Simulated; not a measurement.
# What HF and r²SCAN cost for C2HAlSi

C2HAlSi (SMILES [Al][C][CH][Si]) has 5 atoms, and is taken here as neutral and with spin multiplicity 3, which need not be its ground state. A run at the r²SCAN-D4/def2-SVP level (69 basis functions) finished in 8.2 s, on 1 thread of an Intel Xeon at 2.5 GHz (Skylake/Cascade Lake). Every run below took under ten seconds.

Neighbour distances: Si–C 1.87 Å, Al–C 1.90 Å, C–C 1.34 Å, C–H 1.09 Å. Single points, run with an electronic-structure code. Settings: unrestricted. Each run used 1 thread of an Intel Xeon at 2.5 GHz (Skylake/Cascade Lake).

| Method | Basis | Energy (hartree) | Wall time | Notes |
| --- | --- | --- | --- | --- |
| r²SCAN-D4 | def2-SVP (69 functions) | −608.22278 | 8.2 s | no search from other starts |
| HF | STO-3G (29 functions) | −599.80047 | 6.0 s |  |

No ratio is drawn from the two times, since the runs differ in settings. ⟨S²⟩ of the unrestricted determinant reaches 2.43, against 2.00 for a pure spin state. A busy host probably lengthened the run of HF/STO-3G.

The r²SCAN-D4/def2-SVP run was launched with `dft run input.yaml --threads 1 --pin off --max-ram 2610MiB --events-out events.jsonl --progress --plain --runs-dir runs`.

Times are wall-clock times, each measured once on a shared host, where other jobs can slow it. The program was a development build of December 2026, and later builds may differ in speed. Unless noted, its times include a search for a lower state from other starts. Results belong to these settings; their convergence is not shown here.
